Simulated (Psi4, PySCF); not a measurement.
# Na2H2: results and run times by method

Na2H2 has 4 atoms, and is taken here as neutral and with spin multiplicity 3, which need not be its ground state.

Neighbour distances: Na–Na 2.68 Å, Na–H 1.90 to 1.92 Å. Single points, computed with PySCF 2.14.0. Settings: ccECP-cc-pVDZ (36 functions); unrestricted; core potential. Each run used 1 thread of an Arm Neoverse V1.

| Method | Energy (hartree) | Correlation energy (hartree) | Dipole (D) | Wall time |
| --- | --- | --- | --- | --- |
| PBE | −1.44022 | – | 0.02 | 4.8 s |
| SVWN5 | −1.40522 | – | 0.02 | 3.6 s |
| r²SCAN | −1.43930 | – | 0.03 | 9.3 s |
| B3LYP | −1.45086 | – | 0.03 | 5.1 s |
| M06-2X | −1.41248 | – | 0.05 | 31 s |
| PBE0 | −1.43179 | – | 0.03 | 5.4 s |
| B2PLYP | −1.41805 | – | – | 5.4 s |
| MP2 | −1.38717 | −0.03200 | – | 1.9 s |
| CISD | −1.40596 | −0.05078 | – | 2.6 s |
| CCSD(T) | −1.40774 | −0.05257 | – | 3.0 s |
| CCSDT | −1.40834 | −0.05317 | – | 13 s |

With matching settings and hardware, PBE0 took about 1.1 times as long as PBE, B2PLYP about 1.1 times and CCSDT about 2.7 times. No ratio to PBE is drawn for MP2, CISD or CCSD(T), because of a very short run. The T1 diagnostic reaches 0.072, so coupled cluster is less dependable here than usual.

The geometry is the same as above. Single points, run with Psi4 1.11. Settings: cc-pVTZ (96 functions); unrestricted. Hardware for each run: 1 thread of an Intel Xeon 6975P-C (Granite Rapids).

| Method | Energy (hartree) | Correlation energy (hartree) | Dipole (D) | Notes |
| --- | --- | --- | --- | --- |
| ωB97X-V | −325.54255 | – | 0.52 |  |
| DSD-PBEP86 | −325.10606 | – | – | 2 frozen orbitals; density fitting for correlation |
| MP3 | −324.78465 | −0.07575 | – | 2 frozen orbitals |

No ratio to ωB97X-V is drawn for DSD-PBEP86 or MP3, since the runs differ in settings.

The MP3/cc-pVTZ run was launched with `psi4 --qcschema input.json -n 1 --memory 1600MB`.

Each time is the wall time of a single run on a shared host, where other jobs can slow it. The results hold for the settings shown, and need not be converged.
